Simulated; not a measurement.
# Timings for SiH4Br: PBE, CCSD(T) and more

SiH4Br (SMILES [Br-].[SiH4]) has 6 atoms, and is taken here with a charge of −1 and with spin multiplicity 1. A run at the CCSD(T)/def2-TZVPPD level (173 basis functions) took 14 s, on 2 threads of an Intel Xeon 6975P-C (Granite Rapids). Every run below took under a minute.

Neighbour distances: Si–H 1.48 to 1.52 Å. No bond of normal length joins Br and SiH4, which come within 3.15 Å. Single points, run with an electronic-structure code. Each run used 2 threads of an Intel Xeon 6975P-C (Granite Rapids).

| Method | Basis | Energy (hartree) | Correlation energy (hartree) | Wall time | Notes |
| --- | --- | --- | --- | --- | --- |
| BLYP-D4 | def2-TZVPPD (173 functions) | −2866.15354 | – | 1.1 s |  |
| PBE-D4 | def2-TZVPPD (173 functions) | −2865.58564 | – | 1.1 s |  |
| B97M-V | def2-TZVPPD (173 functions) | −2865.59606 | – | 3.7 s |  |
| r²SCAN-D4 | def2-TZVPPD (173 functions) | −2866.08794 | – | 1.8 s |  |
| HF | STO-3G (31 functions) | −2832.44806 | – | 0.10 s |  |
| B3LYP-D4 | def2-TZVPPD (173 functions) | −2866.20121 | – | 1.6 s |  |
| HSE06-D4 | def2-TZVPPD (173 functions) | −2865.70570 | – | 1.7 s |  |
| ωB97M-V | def2-TZVPPD (173 functions) | −2865.95189 | – | 4.2 s |  |
| B2PLYP | def2-TZVPPD (173 functions) | −2865.62392 | – | 2.7 s | 14 frozen orbitals |
| MP2 | def2-QZVPPD (306 functions) | −2864.57125 | −0.76633 | 7.0 s | 14 frozen orbitals |
| CCSD(T) | def2-TZVPPD (173 functions) | −2864.23257 | −0.48559 | 14 s | 14 frozen orbitals |

With matching settings and hardware, ωB97M-V/def2-TZVPPD took about 4.0 times as long as PBE-D4/def2-TZVPPD, B2PLYP/def2-TZVPPD about 2.5 times and CCSD(T)/def2-TZVPPD about 13 times. No ratio to PBE-D4/def2-TZVPPD is drawn for MP2/def2-QZVPPD, since the runs differ in settings.

The CCSD(T)/def2-TZVPPD run was launched with `dft run in.yaml --threads 2 --pin off --events-out ev --progress --plain --max-ram 5222MiB`.

Each time is the wall time of a single run on a host shared with other jobs, which makes it rough. The times of the program are those of a development build of December 2026. Unless noted, its times include a search for a lower state from other starts. Results belong to these settings; their convergence is not shown here.
